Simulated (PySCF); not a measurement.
# PrNH6S3 at 2 levels of theory: results, times and hardware

PrNH6S3 has 11 atoms, and is taken here as neutral and with spin multiplicity 1. A run at the B3LYP level (131 basis functions) finished in 5.7 s in PySCF, on 4 threads of an Arm Neoverse V2, building on an earlier run.

Neighbour distances: Pr–S 2.70 Å, Pr–N 2.60 Å, S–H 1.35 Å, N–H 1.02 Å. Single points with forces, run with PySCF 2.14.0. Settings: Pr lcecp-1-SVP with ECP48, S def2-SVP, H def2-SVP, N def2-SVP (131 functions); density fitting; 2 f electrons in the core, outside the multiplicity; started from an earlier run. Each run used 4 threads of an Arm Neoverse V2.
- B3LYP: 5.7 s; energy −1285.65912 hartree, HOMO–LUMO gap 5.24 eV, dipole 4.91 D
- CAM-B3LYP: 7.6 s; energy −1285.55033 hartree, HOMO–LUMO gap 7.69 eV, dipole 4.97 D

No cost ratio is given, because of a start from an earlier run.

The B3LYP run was launched with `OMP_NUM_THREADS=4 python run.py`.

Times are wall-clock times, each measured once on a host shared with other jobs, which makes it rough. The results hold for the settings shown, and need not be converged.
